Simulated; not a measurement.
# How long does HSE06 take for MgGa48N48?

The system is a supercell of composition MgGa48N48 with a charge of +2 per cell. A run at the HSE06 level (97 atoms, 1×1×1 shifted k mesh) needed 36 s, on one NVIDIA GB200 GPU and 8 threads of an Arm Neoverse V2. Every run below took under a minute.

Cell: 97 atoms, edges of 9.548, 11.025 and 10.371 Å, angles of 90°, 11.26 Å³ per atom. Single point with forces, populations and analysis of states, computed with an electronic-structure code. Settings: plane waves to 420 eV with PAW; a 1×1×1 shifted k mesh; no spin polarisation; symmetry off. HSE06 took 36 s on one NVIDIA GB200 GPU and 8 threads of an Arm Neoverse V2. Result: gap 4.26 eV, largest force 0.126 eV/Å.

Starting cell: 97 atoms, edges of 9.548, 11.025 and 10.371 Å, angles of 90°, 11.26 Å³ per atom. Its atoms' positions may differ from those above. Relaxation of the atoms, run with an electronic-structure code. Further output: populations. Settings: plane waves to 420 eV with PAW; a 1×1×1 shifted k mesh; no spin polarisation; symmetry off. PBEsol took 6.6 s on one NVIDIA GB200 GPU and 8 threads of an Arm Neoverse V2. Result: gap 2.94 eV.

The HSE06 run was launched with `dft run in.yaml --threads 8 --pin off --max-ram 118750MiB --runs-dir r --events-out ev --progress --plain --backend cuda --devices 0, --max-vram 170GiB`.

Each time is the wall time of a single run on a host shared with other jobs, which makes it rough. Other jobs may have used the GPU too. The times of the program are those of a development build of December 2026. Gaps lie between the cell's highest filled and lowest empty level on the k mesh. Results belong to these settings; their convergence is not shown here.
